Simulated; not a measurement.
# The cost of calculations on Si6H14O19

Si6H14O19 has 39 atoms, and is taken here as neutral and with spin multiplicity 3, which need not be its ground state. A run at the PBE0-D4/def2-TZVP level (895 basis functions) took 27 s, on one NVIDIA H100 GPU and 4 threads of an AMD EPYC 7R13 (Zen 3).

Neighbour distances: Si–O 1.63 to 1.69 Å, O–H 0.97 to 0.99 Å. Single points, run with an electronic-structure code. Settings: def2-TZVP (895 functions); unrestricted; no search from other starts; density fitting. Hardware for each run: one NVIDIA H100 GPU and 4 threads of an AMD EPYC 7R13 (Zen 3).

| Method | Energy (hartree) | Wall time | Notes |
| --- | --- | --- | --- |
| PBE-D4 | −3174.16539 | 11 s | started from an earlier run |
| PBE0-D4 | −3174.25456 | 27 s |  |

No ratio is drawn from the two times, since the runs differ in settings. A busy host probably lengthened the runs of PBE-D4 and PBE0-D4.

The PBE0-D4 run was launched with `dft run in.yaml --threads 4 --pin off --events-out ev --progress --plain --max-ram 46080MiB --backend cuda --devices 0, --max-vram 37GiB`.

Each time is the wall time of a single run on a host shared with other jobs, which makes it rough. Other jobs may have used the GPU too. The times of the program are those of a development build of December 2026. Results belong to these settings; their convergence is not shown here.
